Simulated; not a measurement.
# The cost of calculations on Ga32As31Te

The system is a supercell of composition Ga32As31Te with a charge of +2 per cell. A run at the r²SCAN level (64 atoms, 1×1×1 shifted k mesh) took 8.5 s, on one NVIDIA GB200 GPU and 8 threads of an Arm Neoverse V2. Every run below took under a minute.

Cell: 64 atoms, edges of 11.320 Å, angles of 90°, 22.67 Å³ per atom. Single point with forces, populations and analysis of states, computed with an electronic-structure code. Settings: plane waves to 500 eV with PAW; a 1×1×1 shifted k mesh; spin-polarised; symmetry off. r²SCAN took 8.5 s on one NVIDIA GB200 GPU and 8 threads of an Arm Neoverse V2. Result: gap 0.03 eV, largest force 0.046 eV/Å, net moment 0.90 μB.

Starting cell: 64 atoms, edges of 11.320 Å, angles of 90°, 22.67 Å³ per atom. Its atoms' positions may differ from those above. Relaxation of the atoms, computed with an electronic-structure code. Further output: populations. Settings: plane waves to 420 eV with PAW; a 1×1×1 shifted k mesh; spin-polarised; symmetry off. PBEsol took 10 s on one NVIDIA GB200 GPU and 8 threads of an Arm Neoverse V2. Result: gap 0.01 eV, net moment 0.40 μB.

The r²SCAN run was launched with `dft run in.yaml --threads 8 --pin off --max-ram 118750MiB --runs-dir r --events-out ev --progress --plain --backend cuda --devices 0, --max-vram 170GiB`.

Times are wall-clock times, each measured once on a shared host, where other jobs can slow it. Other jobs may have used the GPU too. The times of the program are those of a development build of December 2026. With spin, its times can include a search for a lower state. Gaps lie between the cell's highest filled and lowest empty level on the k mesh. Results belong to these settings; their convergence is not shown here.
